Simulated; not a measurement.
What PBE and CCSD(T) cost for Ga2P3

Ga2P3 has 5 atoms, and is taken here as neutral and with spin multiplicity 2. A run at the CCSD(T)/def2-SVP level (118 basis functions) finished in 44 s, on 4 threads of an Arm Neoverse N1, building on an earlier run. Every run below took under a minute.

Neighbour distances: Ga–P 2.55 Å, P–P 2.19 to 2.36 Å. Single points, run with an electronic-structure code. Settings: unrestricted; no search from other starts. Hardware for each run: 4 threads of an Arm Neoverse N1.

Method     Basis                      Energy (hartree)  Correlation energy (hartree)  Wall time  Notes
PBE-D4     def2-TZVP (207 functions)  −4872.85431       –                             7.5 s      started from an earlier run
r²SCAN-D4  def2-TZVP (207 functions)  −4873.77713       –                             23 s       started from an earlier run
HF         6-31G (93 functions)       −4867.91062       –                             3.0 s
B3LYP-D4   6-31G (93 functions)       −4873.14742       –                             4.8 s
HSE06-D4   def2-TZVP (207 functions)  −4872.97455       –                             17 s       started from an earlier run
PBE0-D4    def2-TZVP (207 functions)  −4872.99481       –                             19 s       started from an earlier run
MP2        def2-TZVP (207 functions)  −4869.63195       −0.85018                      17 s       33 frozen orbitals; started from an earlier run
RPA@PBE    def2-TZVP (207 functions)  −4870.02173       −1.33761                      14 s       33 frozen orbitals; started from an earlier run
CCSD(T)    def2-SVP (118 functions)   −4868.70811       −0.78240                      44 s       33 frozen orbitals; started from an earlier run

On like hardware and at like settings, B3LYP-D4/6-31G took about 1.6 times as long as HF/6-31G. No ratio to HF/6-31G is drawn for the other higher levels, since the runs differ in settings.

The CCSD(T)/def2-SVP run was launched with:
    dft run in.yaml --threads 4 --pin off --events-out ev --progress --plain --max-ram 4787MiB

Times are wall-clock times, each measured once on a shared host, where other jobs can slow it. The times of the program are those of a development build of December 2026. Results belong to these settings; their convergence is not shown here.
